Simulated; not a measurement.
SiNS at 12 levels of theory: results, times and hardware

SiNS has 3 atoms, and is taken here as neutral and with spin multiplicity 2. A run at the CCSDT(Q)/cc-pVDZ level (50 basis functions) took 4.1 min, on 1 thread of an AMD EPYC. Every run below took under five minutes.

Neighbour distances: N–S 1.57 Å, Si–N 1.59 Å. Single points, run with an electronic-structure code. Settings: cc-pVDZ (50 functions). Each one ran with 1 thread of an AMD EPYC.

Method          Energy (hartree)  Correlation energy (hartree)  Dipole (D)  Wall time  Notes
PBE             −742.01052        –                             –           13 s       unrestricted
r²SCAN          −742.29953        –                             0.86        19 s       unrestricted; also forces
HF              −740.85791        –                             –           13 s       unrestricted
B3LYP           −742.41673        –                             –           12 s       unrestricted
CAM-B3LYP       −742.36755        –                             –           10 s       unrestricted
ωB97X-V         −742.24196        –                             –           21 s       unrestricted
B2PLYP          −742.07197        –                             –           13 s       11 frozen orbitals; unrestricted
MP2             −741.21998        −0.36206                      –           21 s       no frozen orbitals; unrestricted
RPA@PBE         −741.40601        −0.58374                      –           14 s       11 frozen orbitals; unrestricted
SC-NEVPT2(5,4)  −741.21309        –                             –           7.0 s      frozen core; restricted open-shell
CCSD(T)         −741.25541        −0.40292                      –           35 s       11 frozen orbitals; restricted open-shell; also forces
CCSDT(Q)        −741.25887        −0.40118                      –           4.1 min    11 frozen orbitals; unrestricted

No ratio to PBE is drawn for the higher levels, because of different settings or searches for a lower state. ⟨S²⟩ of the unrestricted determinant reaches 0.97, against 0.75 for a pure spin state. The T1 diagnostic reaches 0.045, so coupled cluster is less dependable here than usual. A busy host probably lengthened several of these runs.

The CCSDT(Q) run was launched with:
    dft run in.yaml --threads 1 --pin off --events-out ev --progress --plain --max-ram 2393MiB

Each time is the wall time of a single run on a host shared with other jobs, which makes it rough. The program was a development build of December 2026, and later builds may differ in speed. Unless noted, its times include a search for a lower state from other starts. The results hold for the settings shown, and need not be converged.
